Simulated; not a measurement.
# The cost of calculations on CH5NOS

CH5NOS (SMILES COSN) has 9 atoms, and is taken here as neutral and with spin multiplicity 1. A run at the r²SCAN-D4/def2-SVP level (85 basis functions) needed 1.1 s, on 2 threads of an Arm Neoverse V2. Every run below took under ten seconds.

Neighbour distances include: S–O 1.65 Å, N–S 1.69 Å, C–O 1.41 Å, N–H 1.01 Å. Single points, run with an electronic-structure code. Each one ran with 2 threads of an Arm Neoverse V2.

| Method | Basis | Energy (hartree) | Wall time | Notes |
| --- | --- | --- | --- | --- |
| r²SCAN-D4 | def2-SVP (85 functions) | −568.85499 | 1.1 s | no search from other starts |
| HF | STO-3G (29 functions) | −561.02108 | 0.08 s |  |

No ratio is drawn from the two times, since the runs differ in settings.

The r²SCAN-D4/def2-SVP run was launched with `dft run input.yaml --threads 2 --pin off --max-ram 4350MiB --events-out events.jsonl --progress --plain --runs-dir runs`.

Each time is the wall time of a single run on a host shared with other jobs, which makes it rough. The program was a development build of December 2026, and later builds may differ in speed. Unless noted, its times include a search for a lower state from other starts. The results hold for the settings shown, and need not be converged.
